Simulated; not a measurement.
CH2FLiS2: results and run times by method

CH2FLiS2 has 7 atoms, and is taken here as neutral and with spin multiplicity 1. A run at the r²SCAN-D4/def2-SVP level (83 basis functions) took 2.4 s, on 2 threads of an Arm Neoverse V1. Every run below took under ten seconds.

Neighbour distances include: S–S 2.06 Å, C–S 1.78 Å, Li–S 2.45 Å, C–F 1.35 Å. Single points, run with an electronic-structure code. Each run used 2 threads of an Arm Neoverse V1.

Method     Basis                    Energy (hartree)  Wall time  Notes
r²SCAN-D4  def2-SVP (83 functions)  −942.48466        2.4 s      no search from other starts
HF         STO-3G (35 functions)    −930.30490        0.14 s

No ratio is drawn from the two times, since the runs differ in settings.

The r²SCAN-D4/def2-SVP run was launched with:
    dft run input.yaml --threads 2 --pin off --max-ram 4350MiB --events-out events.jsonl --progress --plain --runs-dir runs

Times are wall-clock times, each measured once on a host shared with other jobs, which makes it rough. The times of the program are those of a development build of December 2026. Unless noted, its times include a search for a lower state from other starts. Results belong to these settings; their convergence is not shown here.
